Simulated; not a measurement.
# Timings for BaZn2Te3: PBE and r²SCAN

The system is a crystal of composition BaZn2Te3. A run at the r²SCAN level (6 atoms, 8×8×8 k mesh) needed 35 s, on 2 threads of an Arm Neoverse V2. Every run below took under a minute.

Cell: 6 atoms, space group I4/mmm, edges of 9.238 Å, angles of 150.3°, 150.3° and 42.4°, 32.10 Å³ per atom. Single points with forces, stress and bands on a path, run with an electronic-structure code. Settings: an 8×8×8 k mesh; no spin polarisation. Each one ran with 2 threads of an Arm Neoverse V2.
- PBE (plane waves to 420 eV with PAW): 16 s; no gap, pressure 0.6 GPa, largest force 0.128 eV/Å
- r²SCAN (plane waves to 500 eV with PAW): 35 s; no gap, pressure 0.0 GPa, largest force 0.002 eV/Å

No cost ratio is given, since the runs differ in settings.

The r²SCAN run was launched with `dft run input.yaml --threads 2 --pin off --max-ram 3686MiB --backend cpu --events-out ev --progress --plain --runs-dir out`.

Each time is the wall time of a single run on a host shared with other jobs, which makes it rough. The program was a development build of December 2026, and later builds may differ in speed. The results hold for the settings shown, and need not be converged.
